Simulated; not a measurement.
# How long does BHLYP take for CH8FNSi2?

CH8FNSi2 (SMILES C[SiH2]N[SiH2]F) has 13 atoms, and is taken here as neutral and with spin multiplicity 3, which need not be its ground state. A run at the BHLYP-D3(BJ)/aug-cc-pVDZ level (195 basis functions) took 19 s, on 4 threads of an Intel Xeon Platinum 8581C (Emerald Rapids). Every run below took under a minute.

Neighbour distances include: Si–F 1.61 Å, Si–N 1.72 to 1.74 Å, Si–C 1.89 Å, Si–H 1.45 to 1.47 Å. Single point, run with an electronic-structure code. Settings: def2-SVP (118 functions); unrestricted; no search from other starts. r²SCAN-D4 took 6.9 s on 2 threads of an AMD EPYC 7R43 (Zen 3). Result: energy −775.90231 hartree.

Another geometry was used too. Neighbour distances include: Si–F 1.56 Å, Si–N 1.61 to 1.67 Å, Si–C 1.89 Å, Si–H 1.36 to 1.68 Å. The geometry need not be a minimum. Single point with forces, run with an electronic-structure code. Settings: aug-cc-pVDZ (195 functions); unrestricted. BHLYP-D3(BJ) took 19 s on 4 threads of an Intel Xeon Platinum 8581C (Emerald Rapids). Result: energy −776.22632 hartree, dipole 4.51 D.

The BHLYP-D3(BJ)/aug-cc-pVDZ run was launched with `dft run in.yaml --threads 4 --pin off --events-out ev --progress --plain --max-ram 10444MiB`.

Each time is the wall time of a single run on a shared host, where other jobs can slow it. The times of the program are those of a development build of December 2026. Unless noted, its times include a search for a lower state from other starts. Results belong to these settings; their convergence is not shown here.
